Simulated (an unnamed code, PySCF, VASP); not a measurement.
The cost of calculations on GeSe

The system is a crystal of composition GeSe.

Cell: 2 atoms, space group Fm-3m, edges of 3.972 Å, angles of 60°, 22.15 Å³ per atom. Single points, computed with the unnamed code. Settings: no spin polarisation.

Method       Basis        k mesh  Gap (eV)  Pressure (GPa)  Wall time  Hardware                                               Notes
PBE          PAW, 420 eV  6×6×6   0.14      1.3             0.95 s     1 thread, Intel Xeon Platinum 8488C (Sapphire Rapids)  also forces and stress
r²SCAN       PAW, 500 eV  8×8×8   0.01      0.0             1.7 s      2 threads, AMD EPYC 7R13 (Zen 3)                       also forces, stress and bands on a path
B3LYP        PAW, 420 eV  4×4×4   0.79      5.0             13 s       1 × NVIDIA H100 + 2 threads, AMD EPYC 7R13 (Zen 3)     also forces and stress
HSE06        PAW, 420 eV  6×6×6   0.16      0.2             30 s       1 × NVIDIA H100 + 2 threads, AMD EPYC 7R13 (Zen 3)     also forces, stress and bands on a path
PBE0         PAW, 420 eV  6×6×6   0.68      0.4             39 s       1 × NVIDIA H100 + 2 threads, AMD EPYC 7R13 (Zen 3)     also forces, stress and bands on a path
G₀W₀@PBEsol  PAW, 420 eV  6×6×6   0.10      –               12 s       1 × NVIDIA H100 + 2 threads, AMD EPYC 7R13 (Zen 3)     132 empty bands; screening to 120 eV; contour deformation

No ratio to PBE is drawn for the higher levels, since the runs differ in hardware and settings. The gap is 0.54 eV wider with PBE0 than with PBE. The 0.10 eV of G₀W₀@PBEsol is a quasiparticle gap; its starting point has 0.20 eV.

The starting cell is the same as above. Relaxations of cell and atoms, computed with VASP 6.6.1. Settings: no spin polarisation.

Method   Basis                   k mesh  Relaxed volume (Å³/atom)  Gap (eV)
RPBE-D4  PAW (Ge_d, Se), 600 eV  8×8×8   21.36                     0.25
HF       PAW (Ge_d, Se), 500 eV  4×4×4   24.92                     5.37
B3LYP    PAW (Ge_d, Se), 500 eV  4×4×4   23.87                     1.10

The cell is the same as at the start above. Single points, computed with PySCF 2.14.0. Settings: Gaussian basis DZVP-MOLOPT-GGA/GTH-GGA (UZH) (potentials made for PBE); a 2×2×2 k mesh; no spin polarisation; integrals read from an earlier run. Hardware for each run: 4 threads of an Intel Xeon Platinum 8259CL (Cascade Lake).

Method    Gap (eV)  Correlation energy (eV/atom)
RPA@PBE   –         −4.854
G₀W₀@PBE  0.34      –

The 0.34 eV of G₀W₀@PBE is a quasiparticle gap; its starting point has 0.27 eV.

The G₀W₀@PBE run was launched with:
    OMP_NUM_THREADS=4 python -u run.py > log

Each time is the wall time of a single run on a host shared with other jobs, which makes it rough. Other jobs may have used the GPU too. The times of the unnamed code are those of a development build of December 2026. Gaps are read on the k mesh, which can miss the band edges. The 2×2×2 mesh is coarse, and a denser one would cost more. Results belong to these settings; their convergence is not shown here.
